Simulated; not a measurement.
# How long does CCSD(T) take for CH4F2SnTe?

CH4F2SnTe has 9 atoms, and is taken here as neutral and with spin multiplicity 1. A run at the CCSD(T)/def2-SVP level (114 basis functions) finished in 40 s, on 2 threads of an Arm Neoverse V1. Every run below took under a minute.

Neighbour distances include: Sn–Te 2.98 Å, Te–F 1.97 to 2.32 Å, Sn–F 2.13 Å, Sn–C 2.21 Å. Single points, computed with an electronic-structure code. Settings: core potential. Hardware for each run: 2 threads of an Arm Neoverse V1.

| Method | Basis | Energy (hartree) | Correlation energy (hartree) | HOMO–LUMO gap (eV) | Dipole (D) | Wall time | Notes |
| --- | --- | --- | --- | --- | --- | --- | --- |
| PBE0 | def2-SVPD (165 functions) | −722.15811 | – | 4.66 | 2.56 | 9.0 s | also forces |
| MP2 | def2-TZVPP (249 functions) | −721.02903 | −1.47841 | – | – | 11 s | 11 frozen orbitals |
| CCSD(T) | def2-SVP (114 functions) | −720.03338 | −0.80932 | – | – | 40 s | 11 frozen orbitals |

No ratio to PBE0/def2-SVPD is drawn for MP2/def2-TZVPP or CCSD(T)/def2-SVP, since the runs differ in settings.

Another geometry was used too. Neighbour distances include: Sn–Te 2.86 Å, Te–F 2.04 to 2.28 Å, Sn–F 2.36 Å, Sn–C 2.24 Å. Single point, computed with an electronic-structure code. Settings: def2-SVP (114 functions); no search from other starts; core potential. r²SCAN-D4 took 2.7 s on 2 threads of an Arm Neoverse V1. Result: energy −722.41696 hartree.

The CCSD(T)/def2-SVP run was launched with `dft run input.yaml --threads 2 --pin off --max-ram 4350MiB --events-out events.jsonl --progress --plain --runs-dir runs`.

Times are wall-clock times, each measured once on a shared host, where other jobs can slow it. The times of the program are those of a development build of December 2026. Unless noted, its times include a search for a lower state from other starts. The results hold for the settings shown, and need not be converged.
